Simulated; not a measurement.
# Ga2N2F2: results and run times by method

Ga2N2F2 (SMILES [F][Ga]([F])[N][N][Ga]) has 6 atoms, and is taken here as neutral and with spin multiplicity 3, which need not be its ground state. A run at the r²SCAN-D4/def2-SVP level (120 basis functions) took 3.6 s, on 2 threads of an Intel Xeon 6975P-C (Granite Rapids).

Neighbour distances: Ga–F 1.97 Å, Ga–N 2.07 to 2.29 Å, N–N 1.17 Å. Single points, computed with an electronic-structure code. Settings: unrestricted. Each run used 2 threads of an Intel Xeon 6975P-C (Granite Rapids).

| Method | Basis | Energy (hartree) | Wall time | Notes |
| --- | --- | --- | --- | --- |
| r²SCAN-D4 | def2-SVP (120 functions) | −4158.05680 | 3.6 s | no search from other starts |
| HF | STO-3G (56 functions) | −4105.50100 | 44 s |  |

No ratio is drawn from the two times, since the runs differ in settings. ⟨S²⟩ of the unrestricted determinant reaches 3.20, against 2.00 for a pure spin state.

The r²SCAN-D4/def2-SVP run was launched with `dft run input.yaml --threads 2 --pin off --max-ram 4350MiB --events-out events.jsonl --progress --plain --runs-dir runs`.

Times are wall-clock times, each measured once on a shared host, where other jobs can slow it. The times of the program are those of a development build of December 2026. Unless noted, its times include a search for a lower state from other starts. The results hold for the settings shown, and need not be converged.
